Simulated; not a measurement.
# Timings for C6H4ClN: r²SCAN, CCSD(T) and more

C6H4ClN (SMILES N#CC1=C(Cl)C=CC1) has 12 atoms, and is taken here as neutral and with spin multiplicity 1. A run at the CCSD(T)/def2-SVP level (136 basis functions) finished in 26 s, on 4 threads of an Arm Neoverse V1. Every run below took under a minute.

Neighbour distances: C–Cl 1.72 Å, C–N 1.16 Å, C–C 1.35 to 1.51 Å, C–H 1.09 to 1.11 Å. Single points, run with an electronic-structure code. Each run used 4 threads of an Arm Neoverse V1.

| Method | Basis | Energy (hartree) | Correlation energy (hartree) | Wall time | Notes |
| --- | --- | --- | --- | --- | --- |
| MP2 | def2-TZVPP (315 functions) | −744.86794 | −1.31311 | 14 s | 12 frozen orbitals |
| CCSD(T) | def2-SVP (136 functions) | −744.23356 | −1.15507 | 26 s | 12 frozen orbitals |

No cost ratio is given, since the runs differ in settings.

Another geometry was used too. Neighbour distances: C–Cl 1.71 Å, C–N 1.15 Å, C–C 1.34 to 1.50 Å, C–H 1.07 to 1.09 Å. Single point, computed with an electronic-structure code. Settings: def2-SVP (136 functions); no search from other starts. r²SCAN-D4 took 2.0 s on 4 threads of an Arm Neoverse V1. Result: energy −745.39892 hartree.

The CCSD(T)/def2-SVP run was launched with `dft run input.yaml --threads 4 --pin off --max-ram 7830MiB --events-out events.jsonl --progress --plain --runs-dir runs`.

Times are wall-clock times, each measured once on a host shared with other jobs, which makes it rough. The times of the program are those of a development build of December 2026. Unless noted, its times include a search for a lower state from other starts. The results hold for the settings shown, and need not be converged.
